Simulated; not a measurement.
# What LDA and CCSD(T) cost for CH4SSeSi

CH4SSeSi (SMILES [SiH3]C(S)=[Se]) has 8 atoms, and is taken here as neutral and with spin multiplicity 1. A run at the CCSD(T)/def2-TZVPP level (219 basis functions) needed 75 s, on 4 threads of an AMD EPYC 7B13 (Zen 3). Every run below took under five minutes.

Neighbour distances include: C–Se 1.78 Å, C–S 1.71 Å, Si–C 1.88 Å, S–H 1.35 Å. Single points, run with an electronic-structure code. Hardware for each run: 4 threads of an AMD EPYC 7B13 (Zen 3).

| Method | Basis | Energy (hartree) | Correlation energy (hartree) | HOMO–LUMO gap (eV) | Dipole (D) | Wall time | Notes |
| --- | --- | --- | --- | --- | --- | --- | --- |
| LDA | def2-TZVPP (219 functions) | −3123.43188 | – | 1.65 | – | 1.1 s |  |
| BLYP-D4 | def2-TZVPP (219 functions) | −3129.79448 | – | 1.67 | – | 1.6 s |  |
| B97M-V | def2-TZVPP (219 functions) | −3129.14642 | – | 2.07 | – | 5.5 s |  |
| r²SCAN-D4 | def2-TZVPP (219 functions) | −3129.67379 | – | 1.91 | 2.66 | 3.5 s | also forces |
| HSE06-D4 | def2-TZVPP (219 functions) | −3129.15734 | – | 2.75 | – | 3.1 s |  |
| LC-ωPBE | def2-TZVPP (219 functions) | −3129.18256 | – | 8.13 | – | 2.2 s |  |
| PBE0-D4 | def2-TZVPP (219 functions) | −3129.17068 | – | 3.52 | – | 3.1 s |  |
| B2PLYP | def2-TZVPP (219 functions) | −3129.09745 | – | – | – | 4.9 s | 20 frozen orbitals |
| MP2 | def2-QZVPP (406 functions) | −3127.65009 | −1.07443 | – | – | 19 s | 20 frozen orbitals |
| RPA@PBE | def2-TZVPP (219 functions) | −3127.65892 | −1.21721 | – | – | 3.5 s | 20 frozen orbitals |
| CCSD(T) | def2-TZVPP (219 functions) | −3127.31776 | −0.81154 | – | – | 75 s | 20 frozen orbitals |

With matching settings and hardware, B2PLYP/def2-TZVPP took about 4.7 times as long as LDA/def2-TZVPP, RPA@PBE/def2-TZVPP about 3.3 times and CCSD(T)/def2-TZVPP about 71 times. No ratio to LDA/def2-TZVPP is drawn for r²SCAN-D4/def2-TZVPP or MP2/def2-QZVPP, since the runs differ in settings.

The CCSD(T)/def2-TZVPP run was launched with `dft run in.yaml --threads 4 --pin off --events-out ev --progress --plain --max-ram 10444MiB`.

Each time is the wall time of a single run on a host shared with other jobs, which makes it rough. The times of the program are those of a development build of December 2026. Unless noted, its times include a search for a lower state from other starts. Results belong to these settings; their convergence is not shown here.
